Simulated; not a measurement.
# Ru3H3: results and run times by method

Ru3H3 has 6 atoms, and is taken here with a charge of +1 and with spin multiplicity 1. A run at the RPA@PBE/def2-TZVP level (138 basis functions) finished in 15 s, on 4 threads of an Arm Neoverse V1, building on an earlier run. Every run below took under a minute.

Neighbour distances: Ru–Ru 2.23 to 2.53 Å, Ru–H 1.55 to 1.72 Å. Single points, computed with an electronic-structure code. Settings: def2-TZVP (138 functions); no search from other starts; core potential; started from an earlier run. Hardware for each run: 4 threads of an Arm Neoverse V1.

| Method | Energy (hartree) | Correlation energy (hartree) | HOMO–LUMO gap (eV) | Wall time | Notes |
| --- | --- | --- | --- | --- | --- |
| BLYP-D4 | −286.13741 | – | 0.22 | 2.8 s |  |
| PBE-D4 | −286.28076 | – | 0.18 | 2.2 s |  |
| r²SCAN-D4 | −286.28250 | – | 0.46 | 4.7 s |  |
| HF | −283.55505 | – | 9.29 | 3.7 s |  |
| PBE0-D4 | −286.08253 | – | 2.49 | 3.0 s |  |
| ωB97M-V | −285.79907 | – | 7.07 | 39 s |  |
| ωB97X-V | −285.94355 | – | 7.05 | 29 s |  |
| RPA@PBE | −285.63080 | −2.26216 | – | 15 s | no frozen orbitals |

No ratio to PBE-D4 is drawn for the higher levels, because of a start from an earlier run.

The RPA@PBE run was launched with `dft run in.yaml --threads 4 --pin off --events-out ev --progress --plain --max-ram 3916MiB`.

Each time is the wall time of a single run on a shared host, where other jobs can slow it. The program was a development build of December 2026, and later builds may differ in speed. Results belong to these settings; their convergence is not shown here.
